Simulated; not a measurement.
# The cost of calculations on C6H3FSe

C6H3FSe (SMILES C#Cc1[se]ccc1F) has 11 atoms, and is taken here as neutral and with spin multiplicity 1. A run at the CCSD(T)/def2-SVP level (145 basis functions) needed 99 s, on 2 threads of an Arm Neoverse V1. Every run below took under five minutes.

Neighbour distances: C–Se 1.86 to 1.89 Å, C–F 1.33 Å, C–C 1.22 to 1.42 Å, C–H 1.07 to 1.09 Å. Single points, run with an electronic-structure code. Hardware for each run: 2 threads of an Arm Neoverse V1.

| Method | Basis | Energy (hartree) | Correlation energy (hartree) | Wall time | Notes |
| --- | --- | --- | --- | --- | --- |
| MP2 | def2-TZVPP (307 functions) | −2729.70213 | −1.44499 | 23 s | 16 frozen orbitals |
| CCSD(T) | def2-SVP (145 functions) | −2728.83532 | −1.25685 | 99 s | 16 frozen orbitals |

No cost ratio is given, since the runs differ in settings.

Another geometry was used too. Neighbour distances: C–Se 1.85 to 1.88 Å, C–F 1.34 Å, C–C 1.20 to 1.41 Å, C–H 1.05 to 1.08 Å. Single point, computed with an electronic-structure code. Settings: def2-SVP (145 functions); no search from other starts. r²SCAN-D4 took 4.5 s on 2 threads of an Arm Neoverse V1. Result: energy −2731.02446 hartree, HOMO–LUMO gap 3.72 eV.

The CCSD(T)/def2-SVP run was launched with `dft run input.yaml --threads 2 --pin off --max-ram 5220MiB --events-out events.jsonl --progress --plain --runs-dir runs`.

Times are wall-clock times, each measured once on a host shared with other jobs, which makes it rough. The times of the program are those of a development build of December 2026. Unless noted, its times include a search for a lower state from other starts. The results hold for the settings shown, and need not be converged.
